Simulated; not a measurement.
# C6H5Cl3OV: results and run times by method

C6H5Cl3OV has 16 atoms, and is taken here as neutral and with spin multiplicity 2. A run at the MP2/def2-SVP level (208 basis functions) needed 14 s, on 6 threads of an Intel Xeon at 2.7 GHz, building on an earlier run.

Neighbour distances include: V–Cl 2.16 to 2.17 Å, V–O 1.75 Å, C–O 1.36 Å, C–C 1.40 to 1.41 Å. Single points, run with an electronic-structure code. Settings: unrestricted; no search from other starts. Hardware for each run: 6 threads of an Intel Xeon at 2.7 GHz.

| Method | Basis | Energy (hartree) | Correlation energy (hartree) | Dipole (D) | Wall time | Notes |
| --- | --- | --- | --- | --- | --- | --- |
| PBE-D4 | def2-TZVP (403 functions) | −2630.72754 | – | – | 21 s | started from an earlier run |
| B97M-V | def2-TZVP (403 functions) | −2631.25832 | – | – | 56 s | started from an earlier run |
| r²SCAN-D4 | def2-TZVP (403 functions) | −2631.58393 | – | 3.82 | 39 s | started from an earlier run; also forces |
| HF | 6-31G (139 functions) | −2626.20346 | – | – | 11 s |  |
| B3LYP-D4 | 6-31G (139 functions) | −2631.53607 | – | – | 12 s |  |
| PBE0-D4 | def2-TZVP (403 functions) | −2630.83058 | – | – | 76 s | started from an earlier run |
| B2PLYP | def2-TZVP (403 functions) | −2631.01601 | – | – | 90 s | 27 frozen orbitals; started from an earlier run |
| MP2 | def2-SVP (208 functions) | −2627.31263 | −1.55121 | – | 14 s | 27 frozen orbitals; started from an earlier run |

With matching settings and hardware, B3LYP-D4/6-31G took about as long as HF/6-31G. No ratio to HF/6-31G is drawn for PBE0-D4/def2-TZVP, B2PLYP/def2-TZVP or MP2/def2-SVP, since the runs differ in settings. ⟨S²⟩ of the unrestricted determinant reaches 2.21, against 0.75 for a pure spin state.

The MP2/def2-SVP run was launched with `dft run in.yaml --threads 6 --pin off --events-out ev --progress --plain --max-ram 7833MiB`.

Each time is the wall time of a single run on a host shared with other jobs, which makes it rough. The program was a development build of December 2026, and later builds may differ in speed. The results hold for the settings shown, and need not be converged.
